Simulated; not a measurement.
# Timings for CH4ClFGe: HF and r²SCAN

CH4ClFGe has 8 atoms, and is taken here as neutral and with spin multiplicity 1. A run at the r²SCAN-D4/def2-SVP level (98 basis functions) finished in 6.0 s, on 1 thread of an Intel Xeon at 2.5 GHz (Skylake/Cascade Lake). Every run below took under ten seconds.

Neighbour distances include: Ge–Cl 2.50 Å, Ge–F 1.83 Å, Ge–C 2.07 Å, C–Cl 1.80 Å. No bond of normal length joins CH2ClFGe, H and H, which come within 0.79 Å. Single points, run with an electronic-structure code. Each run used 1 thread of an Intel Xeon at 2.5 GHz (Skylake/Cascade Lake).
- r²SCAN-D4 (def2-SVP, 98 functions; no search from other starts): 6.0 s; energy −2676.91806 hartree, HOMO–LUMO gap 4.16 eV
- HF (STO-3G, 41 functions): 1.3 s; energy −2644.01033 hartree

No cost ratio is given, since the runs differ in settings.

The r²SCAN-D4/def2-SVP run was launched with `dft run input.yaml --threads 1 --pin off --max-ram 2610MiB --events-out events.jsonl --progress --plain --runs-dir runs`.

Times are wall-clock times, each measured once on a host shared with other jobs, which makes it rough. The times of the program are those of a development build of December 2026. Unless noted, its times include a search for a lower state from other starts. Results belong to these settings; their convergence is not shown here.
